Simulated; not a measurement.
# What PBE and r²SCAN cost for VSe2

The system is a crystal of composition VSe2. A run at the r²SCAN level (6 atoms, 12×12×4 k mesh) finished in 6.0 min, on 1 thread of an Arm Neoverse N1. Every run below took under ten minutes.

Cell: 6 atoms, space group P6_3/mmc, edges of 3.341, 3.341 and 14.426 Å, angles of 90°, 90° and 120°, 23.24 Å³ per atom. Single points with forces, stress and populations, run with an electronic-structure code. Settings: a 12×12×4 k mesh; spin-polarised. Each one ran with 1 thread of an Arm Neoverse N1.
- PBE (plane waves to 420 eV with PAW; started from an earlier run; also bands on a path, DOS and Bader charges): 5.2 min; no gap, pressure 0.0 GPa, largest force 0.001 eV/Å, net moment 1.97 μB
- r²SCAN (plane waves to 500 eV with PAW): 6.0 min; gap 0.53 eV, pressure −0.7 GPa, largest force 0.185 eV/Å, net moment 2.00 μB

No cost ratio is given, since the runs differ in settings.

The r²SCAN run was launched with `dft run input.yaml --threads 1 --pin off --max-ram 2560MiB --backend cpu --events-out ev --progress --plain --runs-dir out`.

Times are wall-clock times, each measured once on a shared host, where other jobs can slow it. The program was a development build of December 2026, and later builds may differ in speed. With spin, its times can include a search for a lower state. Gaps are read on the k mesh, which can miss the band edges. Some runs may not have reached the lowest state. Results belong to these settings; their convergence is not shown here.
